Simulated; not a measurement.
# What PBE and CCSD(T) cost for CH4AlSi

CH4AlSi has 7 atoms, and is taken here as neutral and with spin multiplicity 2. A run at the CCSD(T)/def2-TZVPP level (171 basis functions) finished in 79 s, on 2 threads of an Arm Neoverse V1. Every run below took under five minutes.

Neighbour distances: Al–Si 2.50 Å, Si–C 1.89 Å, Si–H 1.50 Å, C–H 1.09 Å. Single points, run with an electronic-structure code. Settings: def2-TZVPP (171 functions); unrestricted. Each one ran with 2 threads of an Arm Neoverse V1.

| Method | Energy (hartree) | Correlation energy (hartree) | Wall time | Notes |
| --- | --- | --- | --- | --- |
| PBE-D4 | −572.05987 | – | 6.0 s |  |
| r²SCAN-D4 | −572.31363 | – | 21 s |  |
| B3LYP-D4 | −572.45397 | – | 6.0 s |  |
| PBE0-D4 | −572.11500 | – | 7.0 s |  |
| ωB97M-V | −572.32794 | – | 17 s |  |
| CCSD(T) | −571.41774 | −0.39718 | 79 s | 11 frozen orbitals |

No ratio to PBE-D4 is drawn for the higher levels, because of different settings or searches for a lower state. ⟨S²⟩ of the unrestricted determinant reaches 1.00, against 0.75 for a pure spin state. The T1 diagnostic reaches 0.054, so coupled cluster is less dependable here than usual.

The CCSD(T) run was launched with `dft run in.yaml --threads 2 --pin off --events-out ev --progress --plain --max-ram 4352MiB`.

Each time is the wall time of a single run on a host shared with other jobs, which makes it rough. The program was a development build of December 2026, and later builds may differ in speed. Unless noted, its times include a search for a lower state from other starts. The results hold for the settings shown, and need not be converged.
